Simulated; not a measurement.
# Timings for Pd5Au: PBE, MP2 and more

Pd5Au has 6 atoms, and is taken here with a charge of −1 and with spin multiplicity 1. A run at the MP2/def2-TZVPD level (243 basis functions) needed 12 s, on 4 threads of an Arm Neoverse V2, building on an earlier run. Every run below took under a minute.

Neighbour distances: Pd–Au 2.70 to 2.91 Å, Pd–Pd 2.64 to 2.71 Å. Single points, computed with an electronic-structure code. Settings: def2-TZVPD (243 functions); no search from other starts; core potential; started from an earlier run. Each one ran with 4 threads of an Arm Neoverse V2.

| Method | Energy (hartree) | Correlation energy (hartree) | HOMO–LUMO gap (eV) | Wall time | Notes |
| --- | --- | --- | --- | --- | --- |
| PBE-D4 | −775.67754 | – | – | 8.5 s | also forces |
| r²SCAN-D4 | −775.77138 | – | 0.07 | 19 s |  |
| BHLYP-D4 | −774.70366 | – | 2.87 | 35 s |  |
| PBE0-D4 | −775.39625 | – | 1.38 | 19 s |  |
| r²SCANh-D4 | −775.62141 | – | 0.62 | 19 s |  |
| PBE-QIDH | −774.54147 | – | – | 25 s | no frozen orbitals |
| MP2 | −773.02301 | −3.03522 | – | 12 s | no frozen orbitals |

No ratio to PBE-D4 is drawn for the higher levels, since the runs differ in settings. The highest filled level lies above zero in at least one run, where the extra charge is then held only by the finite basis.

The MP2 run was launched with `dft run in.yaml --threads 4 --pin off --events-out ev --progress --plain --max-ram 4787MiB`.

Times are wall-clock times, each measured once on a host shared with other jobs, which makes it rough. The program was a development build of December 2026, and later builds may differ in speed. Results belong to these settings; their convergence is not shown here.
